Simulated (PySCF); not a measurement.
# The cost of calculations on C5H10GeSe

C5H10GeSe (SMILES [GeH3][CH2]C1=CC[Se]C1) has 17 atoms, and is taken here as neutral and with spin multiplicity 1. A run at the PBE0/def2-SVP level (184 basis functions) finished in 14 s in PySCF, on 1 thread of an AMD EPYC 7B13 (Zen 3).

Neighbour distances include: C–Se 1.97 to 1.98 Å, Ge–C 1.98 Å, C–C 1.32 to 1.50 Å, Ge–H 1.49 to 1.50 Å. NMR calculation with field gradients, run with PySCF 2.14.0 (with in-house routines). Settings: pcSseg-1 (217 functions); density fitting. WP04 took 52 s on 1 thread of an AMD EPYC 7B13 (Zen 3). Result: mean C shielding 96.4 ppm, mean H shielding 28.65 ppm, HOMO–LUMO gap 5.18 eV.

The geometry is the same as above. Single point, computed with PySCF 2.14.0 (with in-house routines). Settings: def2-SVP (184 functions); density fitting. PBE0 took 14 s on 1 thread of an AMD EPYC 7B13 (Zen 3). Result: energy −4673.60075 hartree, HOMO–LUMO gap 6.15 eV, dipole 1.85 D.

Times are wall-clock times, each measured once on a shared host, where other jobs can slow it. Results belong to these settings; their convergence is not shown here.
